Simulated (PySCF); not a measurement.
# The cost of calculations on C10H14S

C10H14S (SMILES CC(C)(C)Sc1ccccc1) has 25 atoms, and is taken here as neutral and with spin multiplicity 1. An NMR calculation at the PBE0/pcSseg-1 level (264 basis functions) took 33 s in PySCF, on 2 threads of an Intel Xeon 6975P-C (Granite Rapids).

Neighbour distances: C–S 1.78 to 1.86 Å, C–C 1.39 to 1.53 Å, C–H 1.09 to 1.10 Å. NMR calculations, computed with PySCF 2.14.0 (with in-house routines). Settings: pcSseg-1 (264 functions); density fitting. Hardware for each run: 2 threads of an Intel Xeon 6975P-C (Granite Rapids).
- PBE0 (also field gradients): 33 s; mean C shielding 86.6 ppm, mean H shielding 27.80 ppm, HOMO–LUMO gap 5.78 eV
- ωB97X-D: 41 s; mean C shielding 86.3 ppm, mean H shielding 27.92 ppm, HOMO–LUMO gap 9.38 eV

No ratio is drawn from the two times, since the runs differ in settings.

Times are wall-clock times, each measured once on a shared host, where other jobs can slow it. Results belong to these settings; their convergence is not shown here.
